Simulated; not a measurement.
# CH5AlGeSi: results and run times by method

CH5AlGeSi has 9 atoms, and is taken here as neutral and with spin multiplicity 1. A run at the r²SCAN-D4/def2-SVP level (107 basis functions) finished in 3.6 s, on 2 threads of an Intel Xeon at 2.5 GHz (Skylake/Cascade Lake).

Neighbour distances include: Ge–C 1.78 Å, Al–Si 2.42 Å, Si–C 1.76 Å, Si–H 1.56 Å. No bond of normal length joins CH3AlGeSi, H and H, which come within 0.85 Å. Single points, run with an electronic-structure code. Each one ran with 2 threads of an Intel Xeon at 2.5 GHz (Skylake/Cascade Lake).

| Method | Basis | Energy (hartree) | Wall time | Notes |
| --- | --- | --- | --- | --- |
| r²SCAN-D4 | def2-SVP (107 functions) | −2649.30980 | 3.6 s | no search from other starts |
| HF | STO-3G (46 functions) | −2616.36901 | 1.3 s |  |

No ratio is drawn from the two times, since the runs differ in settings.

The r²SCAN-D4/def2-SVP run was launched with `dft run input.yaml --threads 2 --pin off --max-ram 4350MiB --events-out events.jsonl --progress --plain --runs-dir runs`.

Each time is the wall time of a single run on a host shared with other jobs, which makes it rough. The program was a development build of December 2026, and later builds may differ in speed. Unless noted, its times include a search for a lower state from other starts. The results hold for the settings shown, and need not be converged.
